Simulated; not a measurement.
Al48N47F at 4 levels of theory: results, times and hardware

The system is a supercell of composition Al48N47F with a charge of −1 per cell. A run at the HSE06 level (96 atoms, 1×1×1 shifted k mesh) took 69 s, on one NVIDIA H100 GPU and 4 threads of an AMD EPYC 7R13 (Zen 3). Every run below took under five minutes.

Cell: 96 atoms, edges of 9.341, 10.787 and 9.967 Å, angles of 90°, 10.46 Å³ per atom. Single points with forces, populations and analysis of states, run with an electronic-structure code. Settings: a 1×1×1 shifted k mesh; spin-polarised; symmetry off. Hardware for each run: one NVIDIA H100 GPU and 4 threads of an AMD EPYC 7R13 (Zen 3).

Method  Basis        Gap (eV)  Largest force (eV/Å)  Net moment (μB)  Wall time
LDA     PAW, 420 eV  0.44      0.142                 1.00             6.4 s
PBE     PAW, 420 eV  0.75      0.096                 1.00             8.8 s
r²SCAN  PAW, 500 eV  1.25      0.202                 1.00             13 s
HSE06   PAW, 420 eV  1.57      0.240                 1.00             69 s

No ratio to PBE is drawn for r²SCAN or HSE06, because of different settings or searches for a lower state. From PBE to HSE06 the gap goes from 0.75 to 1.57 eV.

The HSE06 run was launched with:
    dft run in.yaml --threads 4 --pin off --max-ram 42750MiB --runs-dir r --events-out ev --progress --plain --backend cuda --devices 0, --max-vram 37GiB

Each time is the wall time of a single run on a shared host, where other jobs can slow it. Other jobs may have used the GPU too. The program was a development build of December 2026, and later builds may differ in speed. With spin, its times can include a search for a lower state. Gaps lie between the cell's highest filled and lowest empty level on the k mesh. Results belong to these settings; their convergence is not shown here.
